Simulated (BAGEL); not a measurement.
# Timings for C3H3BF: HF, B3LYP and more

C3H3BF (SMILES Bc1c[c+]1F) has 8 atoms, and is taken here with a charge of +1 and with spin multiplicity 1. A run at the B3LYP/6-31G* level (76 basis functions) needed 9.9 s in BAGEL, on 1 thread of an Intel Xeon Platinum 8488C (Sapphire Rapids). Every run below took under a minute.

Neighbour distances include: C–F 1.26 Å, C–C 1.35 to 1.42 Å, B–C 1.48 Å, C–H 1.07 Å. Single points, run with BAGEL 1.2.2. Settings: 6-31G* (76 functions); density fitting with qzvpp-jkfit. Each run used 1 thread of an Intel Xeon Platinum 8488C (Sapphire Rapids).

| Method | Energy (hartree) | HOMO–LUMO gap (eV) | Wall time |
| --- | --- | --- | --- |
| HF | −239.09692 | 15.32 | 2.0 s |
| B3LYP | −240.40197 | 7.43 | 9.9 s |
| PBE0 | −240.12743 | 7.87 | 9.6 s |

No ratio to HF is drawn for B3LYP or PBE0, because of a very short run.

The B3LYP run was launched with `BAGEL_NUM_THREADS=1 BAGEL job.json > job.out`.

Each time is the wall time of a single run on a host shared with other jobs, which makes it rough. The results hold for the settings shown, and need not be converged.
